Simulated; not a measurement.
# What PBE and CCSD(T) cost for Si2H7F

Si2H7F has 10 atoms, and is taken here as neutral and with spin multiplicity 1. A run at the CCSD(T)/def2-TZVPP level (213 basis functions) finished in 17 s, on 4 threads of a virtual AMD Turin. Every run below took under a minute.

Neighbour distances: Si–Si 2.57 Å, Si–F 1.96 Å, Si–H 1.48 to 1.51 Å. No bond of normal length joins Si2H6F and H, which come within 1.19 Å. The geometry comes from a search for a transition state. Single points, run with an electronic-structure code. Each one ran with 4 threads of a virtual AMD Turin.

| Method | Basis | Energy (hartree) | Correlation energy (hartree) | HOMO–LUMO gap (eV) | Wall time | Notes |
| --- | --- | --- | --- | --- | --- | --- |
| BLYP-D4 | def2-TZVPP (213 functions) | −683.01256 | – | – | 1.0 s |  |
| PBE-D4 | def2-TZVPP (213 functions) | −682.62778 | – | – | 1.0 s |  |
| B97M-V | def2-TZVPP (213 functions) | −682.83844 | – | – | 2.7 s |  |
| r²SCAN-D4 | def2-TZVPP (213 functions) | −682.93084 | – | – | 1.5 s |  |
| HF | STO-3G (30 functions) | −673.10701 | – | – | 0.10 s |  |
| B3LYP-D4 | def2-TZVPP (213 functions) | −683.08772 | – | – | 1.2 s |  |
| PBE0-D4 | def2-TZVPP (213 functions) | −682.68369 | – | 7.01 | 1.3 s |  |
| ωB97M-V | def2-TZVPP (213 functions) | −682.92817 | – | – | 3.1 s |  |
| PBE-QIDH | def2-TZVPP (213 functions) | −682.49353 | – | – | 2.5 s | 11 frozen orbitals |
| MP2 | def2-QZVPP (407 functions) | −681.97539 | −0.61201 | – | 8.0 s | 11 frozen orbitals |
| RPA@PBE | def2-TZVPP (213 functions) | −682.28656 | −1.00322 | – | 2.2 s | 11 frozen orbitals |
| CCSD(T) | def2-TZVPP (213 functions) | −681.97197 | −0.63182 | – | 17 s | 11 frozen orbitals |

At the same numerical settings on the same kind of machine, PBE-QIDH/def2-TZVPP took about 2.5 times as long as PBE-D4/def2-TZVPP, RPA@PBE/def2-TZVPP about 2.2 times and CCSD(T)/def2-TZVPP about 17 times. No ratio to PBE-D4/def2-TZVPP is drawn for MP2/def2-QZVPP, since the runs differ in settings.

The CCSD(T)/def2-TZVPP run was launched with `dft run in.yaml --threads 4 --pin off --events-out ev --progress --plain --max-ram 9574MiB`.

Each time is the wall time of a single run on a shared host, where other jobs can slow it. The times of the program are those of a development build of December 2026. Unless noted, its times include a search for a lower state from other starts. Results belong to these settings; their convergence is not shown here.
